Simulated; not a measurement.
Sr3: results and run times by method

Sr3 has 3 atoms, and is taken here with a charge of +1 and with spin multiplicity 2. A run at the CCSD(T)/def2-TZVPP level (120 basis functions) took 19 s, on 4 threads of an Arm Neoverse V2, building on an earlier run. Every run below took under a minute.

Neighbour distances: Sr–Sr 4.32 Å. Single points, run with an electronic-structure code. Settings: unrestricted; no search from other starts; core potential; started from an earlier run. Each run used 4 threads of an Arm Neoverse V2.

Method     Basis                       Energy (hartree)  Correlation energy (hartree)  Wall time  Notes
LDA        def2-TZVP (99 functions)    −91.59195         –                             0.80 s
PBE        def2-TZVP (99 functions)    −91.91261         –                             1.6 s
r²SCAN     def2-TZVP (99 functions)    −91.93508         –                             4.8 s      also forces
B3LYP      def2-TZVP (99 functions)    −91.95758         –                             2.2 s
CAM-B3LYP  def2-TZVP (99 functions)    −91.81995         –                             2.4 s
HSE06      def2-TZVP (99 functions)    −91.89115         –                             1.9 s
MP2        def2-TZVP (99 functions)    −91.38497         −0.46596                      0.60 s     no frozen orbitals
RPA@PBE    def2-TZVP (99 functions)    −91.65265         −0.75773                      2.5 s      no frozen orbitals
CCSD(T)    def2-TZVPP (120 functions)  −91.57619         −0.65710                      19 s       no frozen orbitals

No ratio to PBE/def2-TZVP is drawn for the higher levels, because of different settings or a start from an earlier run. ⟨S²⟩ of the unrestricted determinant reaches 1.40, against 0.75 for a pure spin state. The T1 diagnostic reaches 0.047, so coupled cluster is less dependable here than usual.

The CCSD(T)/def2-TZVPP run was launched with:
    dft run in.yaml --threads 4 --pin off --events-out ev --progress --plain --max-ram 3916MiB

Times are wall-clock times, each measured once on a shared host, where other jobs can slow it. The times of the program are those of a development build of December 2026. The results hold for the settings shown, and need not be converged.
